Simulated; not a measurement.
# How long does CCSD(T) take for C4H7NS2?

C4H7NS2 (SMILES N=CC1CSCS1) has 14 atoms, and is taken here as neutral and with spin multiplicity 1. A run at the CCSD(T)/def2-SVP level (141 basis functions) needed 23 s, on 4 threads of an Arm Neoverse V2. Every run below took under a minute.

Neighbour distances include: C–S 1.82 to 1.85 Å, C–N 1.28 Å, C–C 1.51 to 1.53 Å, N–H 1.03 Å. Single points, computed with an electronic-structure code. Each run used 4 threads of an Arm Neoverse V2.

| Method | Basis | Energy (hartree) | Correlation energy (hartree) | Wall time | Notes |
| --- | --- | --- | --- | --- | --- |
| MP2 | def2-TZVPP (337 functions) | −1006.34713 | −1.22121 | 9.6 s | 15 frozen orbitals |
| CCSD(T) | def2-SVP (141 functions) | −1005.69109 | −1.08111 | 23 s | 15 frozen orbitals |

No cost ratio is given, since the runs differ in settings.

Another geometry was used too. Neighbour distances include: C–S 1.80 to 1.84 Å, C–N 1.26 Å, C–C 1.49 to 1.52 Å, N–H 1.02 Å. Single point, run with an electronic-structure code. Settings: def2-SVP (141 functions); no search from other starts. r²SCAN-D4 took 2.0 s on 4 threads of an Arm Neoverse V2. Result: energy −1007.16635 hartree.

The CCSD(T)/def2-SVP run was launched with `dft run input.yaml --threads 4 --pin off --max-ram 7830MiB --events-out events.jsonl --progress --plain --runs-dir runs`.

Each time is the wall time of a single run on a host shared with other jobs, which makes it rough. The program was a development build of December 2026, and later builds may differ in speed. Unless noted, its times include a search for a lower state from other starts. Results belong to these settings; their convergence is not shown here.
